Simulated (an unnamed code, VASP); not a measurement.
# What HSE06 cost for TiAl31P32

The system is a supercell of composition TiAl31P32 with a charge of −1 per cell. A run at the HSE06 level (64 atoms, 1×1×1 shifted k mesh) needed 16 s in the unnamed code, on one NVIDIA GB200 GPU and 8 threads of an Arm Neoverse V2.

Cell: 64 atoms, edges of 10.940 Å, angles of 90°, 20.46 Å³ per atom. Single points with forces, populations and analysis of states, run with the unnamed code. Settings: a 1×1×1 shifted k mesh; no spin polarisation; symmetry off. Each run used one NVIDIA GB200 GPU and 8 threads of an Arm Neoverse V2.

| Method | Basis | Gap (eV) | Largest force (eV/Å) | Wall time |
| --- | --- | --- | --- | --- |
| r²SCAN | PAW, 500 eV | none | 0.225 | 3.5 s |
| HSE06 | PAW, 420 eV | 0.63 | 0.495 | 16 s |

No ratio is drawn from the two times, since the runs differ in settings.

Cell: 64 atoms, edges of 10.940 Å, angles of 90°, 20.46 Å³ per atom. Its atoms' positions may differ from those above. Single point with forces, stress and populations, computed with VASP 6.6.1. Settings: plane waves to 400 eV with PAW (Al, P, Ti_sv); a 1×1×1 k mesh; spin-polarised. PBEsol result: no gap, largest force 0.350 eV/Å.

The HSE06 run was launched with `dft run in.yaml --threads 8 --pin off --max-ram 118750MiB --runs-dir r --events-out ev --progress --plain --backend cuda --devices 0, --max-vram 170GiB`.

Each time is the wall time of a single run on a shared host, where other jobs can slow it. Other jobs may have used the GPU too. The times of the unnamed code are those of a development build of December 2026. Gaps lie between the cell's highest filled and lowest empty level on the k mesh. The 1×1×1 mesh is coarse, and a denser one would cost more. The results hold for the settings shown, and need not be converged.
